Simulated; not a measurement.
# The cost of calculations on C4H4N2OS

C4H4N2OS (SMILES C=Nc1ncoc1S) has 12 atoms, and is taken here as neutral and with spin multiplicity 1. A run at the r²SCAN-D4/def2-SVP level (136 basis functions) took 1.6 s, on 4 threads of an Arm Neoverse V1. Every run below took under ten seconds.

Neighbour distances include: C–S 1.73 Å, C–O 1.35 Å, C–N 1.26 to 1.38 Å, C–C 1.38 Å. Single points, computed with an electronic-structure code. Each one ran with 4 threads of an Arm Neoverse V1.

| Method | Basis | Energy (hartree) | Wall time | Notes |
| --- | --- | --- | --- | --- |
| r²SCAN-D4 | def2-SVP (136 functions) | −737.11917 | 1.6 s | no search from other starts |
| HF | STO-3G (48 functions) | −726.38299 | 0.20 s |  |

No ratio is drawn from the two times, since the runs differ in settings.

The r²SCAN-D4/def2-SVP run was launched with `dft run input.yaml --threads 4 --pin off --max-ram 7830MiB --events-out events.jsonl --progress --plain --runs-dir runs`.

Each time is the wall time of a single run on a shared host, where other jobs can slow it. The program was a development build of December 2026, and later builds may differ in speed. Unless noted, its times include a search for a lower state from other starts. The results hold for the settings shown, and need not be converged.
